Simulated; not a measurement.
# How long does r²SCAN take for C6H5BO?

C6H5BO (SMILES C#CC1=CBC(O)=C1) has 13 atoms, and is taken here as neutral and with spin multiplicity 1. A run at the r²SCAN-D4/def2-SVP level (137 basis functions) took 5.1 s, on 2 threads of an Intel Xeon at 2.5 GHz (Skylake/Cascade Lake).

Neighbour distances include: C–O 1.35 Å, C–C 1.20 to 1.48 Å, B–C 1.54 to 1.61 Å, O–H 0.97 Å. Single points, run with an electronic-structure code. Each run used 2 threads of an Intel Xeon at 2.5 GHz (Skylake/Cascade Lake).

| Method | Basis | Energy (hartree) | HOMO–LUMO gap (eV) | Wall time | Notes |
| --- | --- | --- | --- | --- | --- |
| r²SCAN-D4 | def2-SVP (137 functions) | −331.14718 | 1.33 | 5.1 s | no search from other starts |
| HF | STO-3G (45 functions) | −325.38686 | – | 1.1 s |  |

No cost ratio is given, since the runs differ in settings.

The r²SCAN-D4/def2-SVP run was launched with `dft run input.yaml --threads 2 --pin off --max-ram 5220MiB --events-out events.jsonl --progress --plain --runs-dir runs`.

Times are wall-clock times, each measured once on a shared host, where other jobs can slow it. The times of the program are those of a development build of December 2026. Unless noted, its times include a search for a lower state from other starts. The results hold for the settings shown, and need not be converged.
